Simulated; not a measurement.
How long does r²SCAN take for CH5GaSi?

CH5GaSi has 8 atoms, and is taken here as neutral and with spin multiplicity 1. A run at the r²SCAN-D4/def2-SVP level (89 basis functions) finished in 2.7 s, on 1 thread of an Arm Neoverse V1. Every run below took under ten seconds.

Neighbour distances: Ga–Si 2.61 Å, Si–C 1.93 Å, Si–H 1.50 Å, C–H 1.09 to 1.10 Å. No bond of normal length joins CH4GaSi and H, which come within 2.07 Å. Single points, run with an electronic-structure code. Each run used 1 thread of an Arm Neoverse V1.

Method     Basis                    Energy (hartree)  Wall time  Notes
r²SCAN-D4  def2-SVP (89 functions)  −2254.95537       2.7 s      no search from other starts
HF         STO-3G (37 functions)    −2226.61268       1.3 s

No ratio is drawn from the two times, since the runs differ in settings.

The r²SCAN-D4/def2-SVP run was launched with:
    dft run input.yaml --threads 1 --pin off --max-ram 2610MiB --events-out events.jsonl --progress --plain --runs-dir runs

Each time is the wall time of a single run on a shared host, where other jobs can slow it. The program was a development build of December 2026, and later builds may differ in speed. Unless noted, its times include a search for a lower state from other starts. Results belong to these settings; their convergence is not shown here.
